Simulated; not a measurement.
Timings for C11H13FTi: BLYP, CCSD(T) and more

C11H13FTi (SMILES [CH3][Ti]12345678([F])([CH]9[CH]1[CH]2[CH]3[CH]94)[CH]1[CH]5[CH]6[CH]7[CH]18) has 26 atoms, and is taken here as neutral and with spin multiplicity 1. A run at the CCSD(T)/def2-TZVPP level (618 basis functions) took 2.0 min, on one NVIDIA H100 GPU and 11 threads of an AMD EPYC 7R13 (Zen 3).

Neighbour distances: Ti–F 1.81 Å, Ti–C 2.15 to 2.41 Å, C–C 1.40 to 1.42 Å, C–H 1.08 to 1.09 Å. Single points, computed with an electronic-structure code. Each one ran with one NVIDIA H100 GPU and 11 threads of an AMD EPYC 7R13 (Zen 3).

Method      Basis                        Energy (hartree)  Correlation energy (hartree)  HOMO–LUMO gap (eV)  Dipole (D)  Wall time  Notes
BLYP-D4     def2-TZVPP (618 functions)   −1376.47984       –                             3.03                –           2.2 s
revPBE-D4   def2-TZVPP (618 functions)   −1376.44388       –                             3.10                –           2.2 s
B97M-V      def2-TZVPP (618 functions)   −1376.40469       –                             3.46                –           3.4 s
r²SCAN-D4   def2-TZVPP (618 functions)   −1376.31435       –                             3.38                2.36        3.0 s      also forces
HSE06-D4    def2-TZVPP (618 functions)   −1375.78150       –                             4.43                –           2.7 s
PBE0-D4     def2-TZVPP (618 functions)   −1375.82089       –                             5.20                –           2.4 s
r²SCAN0-D4  def2-TZVPP (618 functions)   −1376.21615       –                             5.41                –           2.9 s
B2PLYP      def2-TZVPP (618 functions)   −1376.01127       –                             –                   –           4.0 s      17 frozen orbitals
MP2         def2-QZVPP (1167 functions)  −1374.96187       −2.72692                      –                   –           9.0 s      17 frozen orbitals
RPA@PBE     def2-TZVPP (618 functions)   −1375.98445       −3.95212                      –                   –           6.5 s      17 frozen orbitals
CCSD(T)     def2-TZVPP (618 functions)   −1374.90269       −2.70425                      –                   –           2.0 min    17 frozen orbitals

No ratio to BLYP-D4/def2-TZVPP is drawn for the higher levels, because of different settings or a GPU on a shared host.

The CCSD(T)/def2-TZVPP run was launched with:
    dft run in.yaml --threads 11 --pin off --events-out ev --progress --plain --max-ram 110592MiB --backend cuda --devices 0, --max-vram 75GiB

Each time is the wall time of a single run on a shared host, where other jobs can slow it. The program was a development build of December 2026, and later builds may differ in speed. Unless noted, its times include a search for a lower state from other starts. The results hold for the settings shown, and need not be converged.
